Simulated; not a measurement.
# What PBE and MP2 cost for Al7P7

Al7P7 has 14 atoms, and is taken here as neutral and with spin multiplicity 1. A run at the MP2/def2-SVP level (252 basis functions) needed 18 s, on 4 threads of an Arm Neoverse V1, building on an earlier run. Every run below took under a minute.

Neighbour distances: P–P 2.30 Å, Al–P 2.23 to 2.82 Å, Al–Al 2.55 to 2.99 Å. Single points, run with an electronic-structure code. Settings: no search from other starts. Each one ran with 4 threads of an Arm Neoverse V1.
- PBE-D4 (def2-SVP, 252 functions; started from an earlier run): 12 s; energy −4083.66270 hartree, HOMO–LUMO gap 0.92 eV
- r²SCAN-D4 (def2-SVP, 252 functions; started from an earlier run): 29 s; energy −4085.30814 hartree, HOMO–LUMO gap 1.15 eV
- HF (6-31G, 182 functions): 8.0 s; energy −4078.27219 hartree, HOMO–LUMO gap 6.43 eV
- B3LYP-D4 (6-31G, 182 functions): 13 s; energy −4086.63493 hartree, HOMO–LUMO gap 1.91 eV
- PBE0-D4 (def2-SVP, 252 functions; started from an earlier run; also forces): 22 s; energy −4084.00722 hartree, HOMO–LUMO gap 2.24 eV, dipole 3.27 D
- MP2 (def2-SVP, 252 functions; 70 frozen orbitals; started from an earlier run): 18 s; energy −4078.83625 hartree, correlation energy −1.24245 hartree

With matching settings and hardware, B3LYP-D4/6-31G took about 1.6 times as long as HF/6-31G. No ratio to HF/6-31G is drawn for PBE0-D4/def2-SVP or MP2/def2-SVP, since the runs differ in settings.

The MP2/def2-SVP run was launched with `dft run in.yaml --threads 4 --pin off --events-out ev --progress --plain --max-ram 6963MiB`.

Times are wall-clock times, each measured once on a shared host, where other jobs can slow it. The times of the program are those of a development build of December 2026. The results hold for the settings shown, and need not be converged.
